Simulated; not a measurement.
# The cost of calculations on C5H2N4

C5H2N4 (SMILES N#Cc1cc(C#N)[nH]n1) has 11 atoms, and is taken here as neutral and with spin multiplicity 1. A run at the CCSD(T)/def2-SVP level (136 basis functions) needed 67 s, on 2 threads of an Intel Xeon at 2.5 GHz (Skylake/Cascade Lake). Every run below took under five minutes.

Neighbour distances include: N–N 1.32 Å, C–N 1.16 to 1.37 Å, C–C 1.39 to 1.43 Å, N–H 1.02 Å. Single points, computed with an electronic-structure code. Each run used 2 threads of an Intel Xeon at 2.5 GHz (Skylake/Cascade Lake).

| Method | Basis | Energy (hartree) | Correlation energy (hartree) | Wall time | Notes |
| --- | --- | --- | --- | --- | --- |
| MP2 | def2-TZVPP (307 functions) | −409.92884 | −1.53471 | 32 s | 9 frozen orbitals |
| CCSD(T) | def2-SVP (136 functions) | −409.26595 | −1.33904 | 67 s | 9 frozen orbitals |

No ratio is drawn from the two times, since the runs differ in settings.

Another geometry was used too. Neighbour distances include: N–N 1.31 Å, C–N 1.14 to 1.36 Å, C–C 1.38 to 1.41 Å, N–H 1.01 Å. Single point, run with an electronic-structure code. Settings: def2-SVP (136 functions); no search from other starts. r²SCAN-D4 took 4.2 s on 2 threads of an Intel Xeon at 2.5 GHz (Skylake/Cascade Lake). Result: energy −410.14671 hartree, HOMO–LUMO gap 4.84 eV.

The CCSD(T)/def2-SVP run was launched with `dft run input.yaml --threads 2 --pin off --max-ram 5220MiB --events-out events.jsonl --progress --plain --runs-dir runs`.

Times are wall-clock times, each measured once on a host shared with other jobs, which makes it rough. The program was a development build of December 2026, and later builds may differ in speed. Unless noted, its times include a search for a lower state from other starts. The results hold for the settings shown, and need not be converged.
